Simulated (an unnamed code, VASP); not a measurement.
# AuGe2 at 2 levels of theory: results, times and hardware

The system is a crystal of composition AuGe2. A relaxation of cell and atoms at the r²SCAN level (3 atoms, 6×6×4 k mesh) took 72 s in the unnamed code, on 1 thread of an Arm Neoverse V2.

Starting cell: 3 atoms, space group P6/mmm, edges of 3.788, 3.788 and 4.246 Å, angles of 90°, 90° and 120°, 17.59 Å³ per atom. Relaxation of cell and atoms, run with the unnamed code. Settings: plane waves to 500 eV with PAW; a 6×6×4 k mesh; no spin polarisation. r²SCAN took 72 s on 1 thread of an Arm Neoverse V2. Result: relaxed volume 19.44 Å³/atom, no gap.

Another cell: 3 atoms, space group P6/mmm, edges of 3.758, 3.758 and 4.213 Å, angles of 90°, 90° and 120°, 17.18 Å³ per atom. Single point with forces and stress, run with VASP 6.6.1. Settings: plane waves to 500 eV with PAW (Au, Ge_d); a 6×6×4 k mesh; no spin polarisation; PBE. Result: no gap, pressure 30.1 GPa, largest force 0.006 eV/Å.

The r²SCAN run was launched with `dft run input.yaml --threads 1 --pin off --max-ram 2560MiB --backend cpu --events-out ev --progress --plain --runs-dir out`.

Each time is the wall time of a single run on a host shared with other jobs, which makes it rough. The unnamed code was a development build of December 2026, and later builds may differ in speed. The results hold for the settings shown, and need not be converged.
